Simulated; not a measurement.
# Timings for CH5FOSi: PBE, CCSD(T) and more

CH5FOSi (SMILES C=O.F[SiH3]) has 9 atoms, and is taken here as neutral and with spin multiplicity 1. A run at the CCSD(T)/def2-TZVPPD level (250 basis functions) took 1.8 min, on 4 threads of an Arm Neoverse V2. Every run below took under five minutes.

Neighbour distances: Si–F 1.61 Å, C–O 1.20 Å, Si–H 1.48 to 1.49 Å, C–H 1.10 to 1.11 Å. No bond of normal length joins CH2O and SiH3F, which come within 2.49 Å. Single points, run with an electronic-structure code. Each one ran with 4 threads of an Arm Neoverse V2.

| Method | Basis | Energy (hartree) | Correlation energy (hartree) | HOMO–LUMO gap (eV) | Wall time | Notes |
| --- | --- | --- | --- | --- | --- | --- |
| PBE-D4 | def2-TZVPPD (250 functions) | −505.41610 | – | – | 1.7 s |  |
| revPBE-D4 | def2-TZVPPD (250 functions) | −505.68007 | – | – | 1.9 s |  |
| B97M-V | def2-TZVPPD (250 functions) | −505.66353 | – | – | 7.0 s |  |
| r²SCAN-D4 | def2-TZVPPD (250 functions) | −505.66595 | – | – | 3.1 s |  |
| HF | STO-3G (29 functions) | −497.74058 | – | – | 0.10 s |  |
| B3LYP-D4 | def2-TZVPPD (250 functions) | −505.83747 | – | – | 2.4 s |  |
| HSE06-D4 | def2-TZVPPD (250 functions) | −505.43064 | – | – | 2.3 s |  |
| PBE0-D4 | def2-TZVPPD (250 functions) | −505.44761 | – | 6.52 | 2.4 s |  |
| B2PLYP | def2-TZVPPD (250 functions) | −505.54462 | – | – | 4.5 s | 8 frozen orbitals |
| MP2 | def2-QZVPPD (436 functions) | −505.01527 | −0.84329 | – | 15 s | 8 frozen orbitals |
| CCSD(T) | def2-TZVPPD (250 functions) | −504.99617 | −0.84303 | – | 1.8 min | 8 frozen orbitals |

At the same numerical settings on the same kind of machine, PBE0-D4/def2-TZVPPD took about 1.4 times as long as PBE-D4/def2-TZVPPD, B2PLYP/def2-TZVPPD about 2.6 times and CCSD(T)/def2-TZVPPD about 62 times. No ratio to PBE-D4/def2-TZVPPD is drawn for MP2/def2-QZVPPD, since the runs differ in settings.

The CCSD(T)/def2-TZVPPD run was launched with `dft run in.yaml --threads 4 --pin off --events-out ev --progress --plain --max-ram 9574MiB`.

Times are wall-clock times, each measured once on a shared host, where other jobs can slow it. The program was a development build of December 2026, and later builds may differ in speed. Unless noted, its times include a search for a lower state from other starts. Results belong to these settings; their convergence is not shown here.
